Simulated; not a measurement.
# The cost of calculations on C3H10SSi

C3H10SSi (SMILES CCC[SiH2]S) has 15 atoms, and is taken here as neutral and with spin multiplicity 1. A run at the CCSD(T)/def2-TZVPP level (317 basis functions) took 4.2 s, on one NVIDIA H100 GPU and 2 threads of an AMD EPYC 7R13 (Zen 3). Every run below took under ten seconds.

Neighbour distances include: Si–S 2.14 Å, Si–C 1.87 Å, C–C 1.52 to 1.53 Å, S–H 1.34 Å. Single points, computed with an electronic-structure code. Each one ran with one NVIDIA H100 GPU and 2 threads of an AMD EPYC 7R13 (Zen 3).

| Method | Basis | Energy (hartree) | Correlation energy (hartree) | HOMO–LUMO gap (eV) | Dipole (D) | Wall time | Notes |
| --- | --- | --- | --- | --- | --- | --- | --- |
| PBE-D4 | def2-TZVPP (317 functions) | −807.63547 | – | 5.57 | 1.74 | 2.6 s | also forces |
| r²SCAN-D4 | def2-TZVPP (317 functions) | −807.99729 | – | 6.27 | 1.81 | 2.6 s | also forces |
| B3LYP-D4 | def2-TZVPP (317 functions) | −808.19350 | – | 7.14 | 1.74 | 3.1 s | also forces |
| PBE0-D4 | def2-TZVPP (317 functions) | −807.72431 | – | 7.66 | – | 2.0 s |  |
| ωB97X-V | def2-TZVPP (317 functions) | −807.98893 | – | 12.01 | – | 3.8 s |  |
| B2PLYP | def2-TZVPP (317 functions) | −807.75631 | – | – | – | 2.7 s | 13 frozen orbitals |
| MP2 | def2-QZVPP (611 functions) | −806.91745 | −0.89536 | – | – | 4.8 s | 13 frozen orbitals |
| CCSD(T) | def2-TZVPP (317 functions) | −806.93990 | −0.94383 | – | – | 4.2 s | 13 frozen orbitals |

No ratio to PBE-D4/def2-TZVPP is drawn for the higher levels, because of different settings or a GPU on a shared host.

The CCSD(T)/def2-TZVPP run was launched with `dft run in.yaml --threads 2 --pin off --events-out ev --progress --plain --max-ram 22528MiB --backend cuda --devices 0, --max-vram 18GiB`.

Times are wall-clock times, each measured once on a host shared with other jobs, which makes it rough. Other jobs may have used the GPU too. The times of the program are those of a development build of December 2026. Unless noted, its times include a search for a lower state from other starts. The results hold for the settings shown, and need not be converged.
